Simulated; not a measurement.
# Timings for AlGeH4F: HF and r²SCAN

AlGeH4F (SMILES [F][AlH2-][GeH2+]) has 7 atoms, and is taken here as neutral and with spin multiplicity 1. A run at the r²SCAN-D4/def2-SVP level (84 basis functions) took 1.2 s, on 1 thread of an Intel Xeon 6975P-C (Granite Rapids). Every run below took under ten seconds.

Neighbour distances: Al–Ge 2.51 Å, Al–F 1.64 Å, Ge–H 1.57 to 1.58 Å, Al–H 1.53 to 1.59 Å. Single points, computed with an electronic-structure code. Each one ran with 1 thread of an Intel Xeon 6975P-C (Granite Rapids).

| Method | Basis | Energy (hartree) | HOMO–LUMO gap (eV) | Wall time | Notes |
| --- | --- | --- | --- | --- | --- |
| r²SCAN-D4 | def2-SVP (84 functions) | −2421.20091 | 3.14 | 1.2 s | no search from other starts |
| HF | STO-3G (36 functions) | −2391.08521 | – | 0.16 s |  |

No ratio is drawn from the two times, since the runs differ in settings.

The r²SCAN-D4/def2-SVP run was launched with `dft run input.yaml --threads 1 --pin off --max-ram 2610MiB --events-out events.jsonl --progress --plain --runs-dir runs`.

Times are wall-clock times, each measured once on a host shared with other jobs, which makes it rough. The times of the program are those of a development build of December 2026. Unless noted, its times include a search for a lower state from other starts. The results hold for the settings shown, and need not be converged.
